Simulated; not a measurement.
# The cost of calculations on C2H7OSi

C2H7OSi has 11 atoms, and is taken here with a charge of +1 and with spin multiplicity 1. A run at the revPBE0-D3(BJ)/x2c-TZVPPall level (233 basis functions) took 3.9 s, on 4 threads of an Arm Neoverse V2. Every run below took under ten seconds.

Neighbour distances: Si–O 1.66 Å, Si–C 1.86 to 1.88 Å, Si–H 1.49 Å, C–H 1.09 Å. Single points, computed with an electronic-structure code. Each one ran with 4 threads of an Arm Neoverse V2.

| Method | Basis | Energy (hartree) | Wall time | Notes |
| --- | --- | --- | --- | --- |
| B97 | def2-mTZVP (105 functions) | −444.66619 | 4.8 s | also forces |
| revPBE0-D3(BJ) | x2c-TZVPPall (233 functions) | −445.35710 | 3.9 s | density fitting |

No ratio is drawn from the two times, since the runs differ in settings.

The revPBE0-D3(BJ)/x2c-TZVPPall run was launched with `dft run in.yaml --threads 4 --pin off --events-out ev --progress --plain --max-ram 10444MiB`.

Each time is the wall time of a single run on a host shared with other jobs, which makes it rough. The times of the program are those of a development build of December 2026. Unless noted, its times include a search for a lower state from other starts. The results hold for the settings shown, and need not be converged.
